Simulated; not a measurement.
# ZrS4 at 8 levels of theory: results, times and hardware

ZrS4 has 5 atoms, and is taken here as neutral and with spin multiplicity 1. A run at the CCSD(T)/def2-TZVPP level (224 basis functions) took 99 s, on 4 threads of an Arm Neoverse V2, building on an earlier run. Every run below took under five minutes.

Neighbour distances: Zr–S 2.22 to 2.69 Å, S–S 2.14 Å. Single points, computed with an electronic-structure code. Settings: no search from other starts. Hardware for each run: 4 threads of an Arm Neoverse V2.

| Method | Basis | Energy (hartree) | Correlation energy (hartree) | HOMO–LUMO gap (eV) | Wall time | Notes |
| --- | --- | --- | --- | --- | --- | --- |
| LDA | def2-TZVP (188 functions) | −1634.47950 | – | 2.09 | 0.95 s | core potential; started from an earlier run |
| revPBE-D4 | def2-TZVP (188 functions) | −1639.80685 | – | 2.17 | 2.0 s | core potential; started from an earlier run |
| r²SCAN-D4 | def2-TZVP (188 functions) | −1639.94770 | – | 2.53 | 4.6 s | core potential; started from an earlier run |
| HF | STO-3G (63 functions) | −5076.15126 | – | 9.90 | 0.40 s |  |
| PBE0-D4 | def2-TZVP (188 functions) | −1639.46627 | – | 3.93 | 3.4 s | core potential; started from an earlier run |
| B2PLYP | def2-TZVP (188 functions) | −1639.42117 | – | – | 4.8 s | 20 frozen orbitals; core potential; started from an earlier run |
| MP2 | def2-TZVP (188 functions) | −1637.82008 | −0.99883 | – | 2.4 s | 20 frozen orbitals; core potential; started from an earlier run |
| CCSD(T) | def2-TZVPP (224 functions) | −1637.96577 | −1.14074 | – | 99 s | 20 frozen orbitals; core potential; started from an earlier run |

No ratio to LDA/def2-TZVP is drawn for the higher levels, because of different settings or a start from an earlier run.

The CCSD(T)/def2-TZVPP run was launched with `dft run in.yaml --threads 4 --pin off --events-out ev --progress --plain --max-ram 4787MiB`.

Each time is the wall time of a single run on a host shared with other jobs, which makes it rough. The program was a development build of December 2026, and later builds may differ in speed. Results belong to these settings; their convergence is not shown here.
